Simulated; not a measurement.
# Timings for Al3BN4: r²SCAN and HSE06

The system is a periodic cell of composition Al3BN4. A run at the HSE06 level (96 atoms, 1×1×1 k mesh) needed 18 s, on one NVIDIA GB300 GPU and 8 threads of an Arm Neoverse V2. Every run below took under a minute.

Cell: 96 atoms, space group P1, edges of 8.945, 10.365 and 9.587 Å, angles of 90°, 9.26 Å³ per atom. Single points with forces, populations and analysis of states, run with an electronic-structure code. Settings: a 1×1×1 k mesh; no spin polarisation. Hardware for each run: one NVIDIA GB300 GPU and 8 threads of an Arm Neoverse V2.

| Method | Basis | Gap (eV) | Largest force (eV/Å) | Wall time |
| --- | --- | --- | --- | --- |
| r²SCAN | PAW, 500 eV | 4.27 | 0.477 | 4.2 s |
| HSE06 | PAW, 420 eV | 5.03 | 0.389 | 18 s |

No cost ratio is given, since the runs differ in settings.

Times are wall-clock times, each measured once on a host shared with other jobs, which makes it rough. Other jobs may have used the GPU too. The program was a development build of December 2026, and later builds may differ in speed. Gaps are read on the k mesh, which can miss the band edges. The 1×1×1 mesh is coarse, and a denser one would cost more. Results belong to these settings; their convergence is not shown here.
